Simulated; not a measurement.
# The cost of calculations on Ni5Al

Ni5Al has 6 atoms, and is taken here with a charge of +1 and with spin multiplicity 1. A run at the MP2/def2-TZVP level (262 basis functions) needed 4.4 min, on 4 threads of an Arm Neoverse V2, building on an earlier run. Every run below took under five minutes.

Neighbour distances: Ni–Ni 2.13 to 2.33 Å, Ni–Al 2.22 to 2.45 Å. Single points, computed with an electronic-structure code. Settings: def2-TZVP (262 functions); no search from other starts; started from an earlier run. Each one ran with 4 threads of an Arm Neoverse V2.
- PBE-D4 (also forces): 29 s; energy −7782.73304 hartree
- r²SCAN-D4: 25 s; energy −7783.85968 hartree
- HSE06-D4: 25 s; energy −7782.47760 hartree, HOMO–LUMO gap 1.48 eV
- PBE0-D4: 26 s; energy −7782.50269 hartree, HOMO–LUMO gap 2.24 eV
- ωB97M-V: 82 s; energy −7783.33711 hartree, HOMO–LUMO gap 6.15 eV
- MP2 (30 frozen orbitals): 4.4 min; energy −7778.96573 hartree, correlation energy −3.77350 hartree

No ratio to PBE-D4 is drawn for the higher levels, since the runs differ in settings.

The MP2 run was launched with `dft run in.yaml --threads 4 --pin off --events-out ev --progress --plain --max-ram 4787MiB`.

Each time is the wall time of a single run on a shared host, where other jobs can slow it. The times of the program are those of a development build of December 2026. The results hold for the settings shown, and need not be converged.
